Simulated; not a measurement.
# Timings for InGaN2H5: HF and r²SCAN

InGaN2H5 has 9 atoms, and is taken here with a charge of +1 and with spin multiplicity 1. A run at the r²SCAN-D4/def2-SVP level (111 basis functions) needed 2.3 s, on 2 threads of an Intel Xeon Platinum 8259CL (Cascade Lake). Every run below took under ten seconds.

Neighbour distances: In–N 2.50 to 2.60 Å, Ga–N 2.15 Å, N–N 1.49 Å, N–H 1.02 Å. No bond of normal length joins InGaN2H3, H and H, which come within 0.82 Å. Single points, run with an electronic-structure code. Each run used 2 threads of an Intel Xeon Platinum 8259CL (Cascade Lake).

| Method | Basis | Energy (hartree) | HOMO–LUMO gap (eV) | Wall time | Notes |
| --- | --- | --- | --- | --- | --- |
| r²SCAN-D4 | def2-SVP (111 functions) | −2226.91762 | 3.26 | 2.3 s | no search from other starts; core potential |
| HF | STO-3G (60 functions) | −7693.90074 | – | 3.6 s |  |

No cost ratio is given, since the runs differ in settings.

The r²SCAN-D4/def2-SVP run was launched with `dft run input.yaml --threads 2 --pin off --max-ram 4350MiB --events-out events.jsonl --progress --plain --runs-dir runs`.

Each time is the wall time of a single run on a shared host, where other jobs can slow it. The times of the program are those of a development build of December 2026. Unless noted, its times include a search for a lower state from other starts. Results belong to these settings; their convergence is not shown here.
